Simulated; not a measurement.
# C2H6Si2 at 11 levels of theory: results, times and hardware

C2H6Si2 (SMILES [SiH3]C1=C[SiH2]1) has 10 atoms, and is taken here as neutral and with spin multiplicity 1. A run at the CCSD(T)/def2-TZVPP level (230 basis functions) needed 73 s, on 2 threads of an Arm Neoverse V2. Every run below took under five minutes.

Neighbour distances: Si–C 1.80 to 1.85 Å, C–C 1.34 Å, Si–H 1.48 to 1.49 Å, C–H 1.08 Å. Single points, run with an electronic-structure code. Hardware for each run: 2 threads of an Arm Neoverse V2.

| Method | Basis | Energy (hartree) | Correlation energy (hartree) | HOMO–LUMO gap (eV) | Dipole (D) | Wall time | Notes |
| --- | --- | --- | --- | --- | --- | --- | --- |
| BLYP-D4 | def2-TZVPP (230 functions) | −658.74683 | – | 4.29 | – | 2.6 s |  |
| revPBE-D4 | def2-TZVPP (230 functions) | −658.65729 | – | 4.28 | – | 2.4 s |  |
| B97M-V | def2-TZVPP (230 functions) | −658.63518 | – | 4.76 | – | 11 s |  |
| r²SCAN-D4 | def2-TZVPP (230 functions) | −658.67534 | – | 4.64 | 0.41 | 5.5 s | also forces |
| CAM-B3LYP-D4 | def2-TZVPP (230 functions) | −658.74623 | – | 8.87 | – | 4.0 s |  |
| HSE06-D4 | def2-TZVPP (230 functions) | −658.41947 | – | 5.59 | – | 3.7 s |  |
| PBE0-D4 | def2-TZVPP (230 functions) | −658.43811 | – | 6.37 | – | 3.3 s |  |
| B2PLYP | def2-TZVPP (230 functions) | −658.46008 | – | – | – | 6.5 s | 12 frozen orbitals |
| MP2 | def2-QZVPP (434 functions) | −657.68915 | −0.59532 | – | – | 22 s | 12 frozen orbitals |
| RPA@PBE | def2-TZVPP (230 functions) | −658.01781 | −0.99748 | – | – | 6.0 s | 12 frozen orbitals |
| CCSD(T) | def2-TZVPP (230 functions) | −657.70501 | −0.63267 | – | – | 73 s | 12 frozen orbitals |

At the same numerical settings on the same kind of machine, B2PLYP/def2-TZVPP took about 2.5 times as long as BLYP-D4/def2-TZVPP, RPA@PBE/def2-TZVPP about 2.4 times and CCSD(T)/def2-TZVPP about 28 times. No ratio to BLYP-D4/def2-TZVPP is drawn for r²SCAN-D4/def2-TZVPP or MP2/def2-QZVPP, since the runs differ in settings.

The CCSD(T)/def2-TZVPP run was launched with `dft run in.yaml --threads 2 --pin off --events-out ev --progress --plain --max-ram 4352MiB`.

Each time is the wall time of a single run on a shared host, where other jobs can slow it. The times of the program are those of a development build of December 2026. Unless noted, its times include a search for a lower state from other starts. The results hold for the settings shown, and need not be converged.
